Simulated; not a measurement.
# How long does r²SCAN take for CH3BMgSi?

CH3BMgSi (SMILES [MgH][Si]1=CB1) has 7 atoms, and is taken here as neutral and with spin multiplicity 1. A run at the r²SCAN-D4/def2-SVP level (79 basis functions) finished in 4.5 s, on 1 thread of an Intel Xeon at 2.5 GHz (Skylake/Cascade Lake). Every run below took under ten seconds.

Neighbour distances include: Mg–Si 2.45 Å, Si–C 1.88 Å, B–Si 1.97 Å, B–C 1.42 Å. Single points, run with an electronic-structure code. Each one ran with 1 thread of an Intel Xeon at 2.5 GHz (Skylake/Cascade Lake).

| Method | Basis | Energy (hartree) | Wall time | Notes |
| --- | --- | --- | --- | --- |
| r²SCAN-D4 | def2-SVP (79 functions) | −553.93823 | 4.5 s | no search from other starts |
| HF | STO-3G (31 functions) | −546.09556 | 0.72 s |  |

No cost ratio is given, since the runs differ in settings.

The r²SCAN-D4/def2-SVP run was launched with `dft run input.yaml --threads 1 --pin off --max-ram 2610MiB --events-out events.jsonl --progress --plain --runs-dir runs`.

Each time is the wall time of a single run on a shared host, where other jobs can slow it. The times of the program are those of a development build of December 2026. Unless noted, its times include a search for a lower state from other starts. Results belong to these settings; their convergence is not shown here.
